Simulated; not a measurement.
# How long does r²SCAN take for C2H10AlBGe?

C2H10AlBGe (SMILES B[CH]([GeH3])[AlH][CH3]) has 15 atoms, and is taken here as neutral and with spin multiplicity 1. A run at the r²SCAN-D4/def2-SVP level (142 basis functions) took 5.1 s, on 2 threads of an AMD EPYC 7R43 (Zen 3). Every run below took under ten seconds.

Neighbour distances include: Ge–C 1.97 Å, Al–C 1.98 to 2.02 Å, B–C 1.52 Å, Ge–H 1.50 to 1.51 Å. Single points, computed with an electronic-structure code. Each one ran with 2 threads of an AMD EPYC 7R43 (Zen 3).

| Method | Basis | Energy (hartree) | HOMO–LUMO gap (eV) | Wall time | Notes |
| --- | --- | --- | --- | --- | --- |
| r²SCAN-D4 | def2-SVP (142 functions) | −2425.96960 | 4.47 | 5.1 s | no search from other starts |
| HF | STO-3G (52 functions) | −2395.81712 | – | 0.63 s |  |

No ratio is drawn from the two times, since the runs differ in settings.

The r²SCAN-D4/def2-SVP run was launched with `dft run input.yaml --threads 2 --pin off --max-ram 5220MiB --events-out events.jsonl --progress --plain --runs-dir runs`.

Times are wall-clock times, each measured once on a host shared with other jobs, which makes it rough. The program was a development build of December 2026, and later builds may differ in speed. Unless noted, its times include a search for a lower state from other starts. The results hold for the settings shown, and need not be converged.
